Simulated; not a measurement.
# The cost of calculations on Si52C

The system is a supercell of composition Si52C with a charge of +1 per cell. A run at the HSE06 level (53 atoms, 1×1×1 shifted k mesh) took 2.6 min, on 8 threads of an Intel Xeon Platinum 8259CL (Cascade Lake), building on an earlier run.

Cell: 53 atoms, edges of 11.603 Å, angles of 60°, 20.84 Å³ per atom. Single points with forces, computed with an electronic-structure code. Settings: spin-polarised; total moment held. Each run used 8 threads of an Intel Xeon Platinum 8259CL (Cascade Lake).

| Method | Basis | k mesh | Gap (eV) | Largest force (eV/Å) | Net moment (μB) | Wall time | Notes |
| --- | --- | --- | --- | --- | --- | --- | --- |
| r²SCAN | PAW (an earlier set), 500 eV | 2×2×2 shifted | none | 0.146 | 1.00 | 87 s |  |
| HSE06 | PAW (an earlier set), 420 eV | 1×1×1 shifted | – | 0.290 | – | 2.6 min | started from an earlier run; also populations, field gradients and analysis of states |

No ratio is drawn from the two times, since the runs differ in settings. At one k point in this cell, the results of HSE06 may be off.

The HSE06 run was launched with `dft run input.yaml --threads 8 --pin off --max-ram 18841MiB --backend cpu --events-out ev --progress --plain --runs-dir out`.

Each time is the wall time of a single run on a host shared with other jobs, which makes it rough. The times of the program are those of a development build of December 2026. With spin, its times can include a search for a lower state. Results belong to these settings; their convergence is not shown here.
